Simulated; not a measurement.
# The cost of calculations on SnSi2H5Cl

SnSi2H5Cl has 9 atoms, and is taken here as neutral and with spin multiplicity 1. A run at the r²SCAN-D4/def2-SVP level (105 basis functions) needed 1.4 s, on 2 threads of an Intel Xeon 6975P-C (Granite Rapids).

Neighbour distances include: Sn–Cl 2.55 Å, Sn–Si 2.60 Å, Si–Cl 2.45 Å, Si–Si 2.34 Å. Single points, run with an electronic-structure code. Each run used 2 threads of an Intel Xeon 6975P-C (Granite Rapids).

| Method | Basis | Energy (hartree) | HOMO–LUMO gap (eV) | Wall time | Notes |
| --- | --- | --- | --- | --- | --- |
| r²SCAN-D4 | def2-SVP (105 functions) | −1256.16956 | 3.00 | 1.4 s | no search from other starts; core potential |
| HF | STO-3G (59 functions) | −6992.01534 | – | 0.48 s |  |

No cost ratio is given, since the runs differ in settings.

The r²SCAN-D4/def2-SVP run was launched with `dft run input.yaml --threads 2 --pin off --max-ram 4350MiB --events-out events.jsonl --progress --plain --runs-dir runs`.

Each time is the wall time of a single run on a shared host, where other jobs can slow it. The program was a development build of December 2026, and later builds may differ in speed. Unless noted, its times include a search for a lower state from other starts. The results hold for the settings shown, and need not be converged.
